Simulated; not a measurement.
CHGeNSb: results and run times by method

CHGeNSb (SMILES N#[C][Ge]=[SbH]) has 5 atoms, and is taken here as neutral and with spin multiplicity 2. A run at the CCSD(T)/def2-SVP level (91 basis functions) finished in 21 s, on 2 threads of an Intel Xeon 6975P-C (Granite Rapids). Every run below took under a minute.

Neighbour distances: Ge–Sb 2.71 Å, Ge–C 1.98 Å, C–N 1.17 Å, Sb–H 1.72 Å. Single points, run with an electronic-structure code. Settings: unrestricted; core potential. Each run used 2 threads of an Intel Xeon 6975P-C (Granite Rapids).

Method   Basis                       Energy (hartree)  Correlation energy (hartree)  Dipole (D)  Wall time  Notes
PBE0     def2-TZVPD (193 functions)  −2410.33948       –                             4.05        10 s       also forces
MP2      def2-TZVPP (174 functions)  −2408.41593       −0.87600                      –           18 s       15 frozen orbitals
CCSD(T)  def2-SVP (91 functions)     −2407.77886       −0.62219                      –           21 s       15 frozen orbitals

No ratio to PBE0/def2-TZVPD is drawn for MP2/def2-TZVPP or CCSD(T)/def2-SVP, since the runs differ in settings. ⟨S²⟩ of the unrestricted determinant reaches 1.01, against 0.75 for a pure spin state.

Another geometry was used too. Neighbour distances: Ge–Sb 2.64 Å, Ge–C 1.95 Å, C–N 1.15 Å, Sb–H 1.71 Å. Single point, run with an electronic-structure code. Settings: def2-SVP (91 functions); unrestricted; no search from other starts; core potential. r²SCAN-D4 took 1.5 s on 2 threads of an Intel Xeon 6975P-C (Granite Rapids). Result: energy −2410.36268 hartree.

The CCSD(T)/def2-SVP run was launched with:
    dft run input.yaml --threads 2 --pin off --max-ram 4350MiB --events-out events.jsonl --progress --plain --runs-dir runs

Times are wall-clock times, each measured once on a host shared with other jobs, which makes it rough. The times of the program are those of a development build of December 2026. Unless noted, its times include a search for a lower state from other starts. The results hold for the settings shown, and need not be converged.
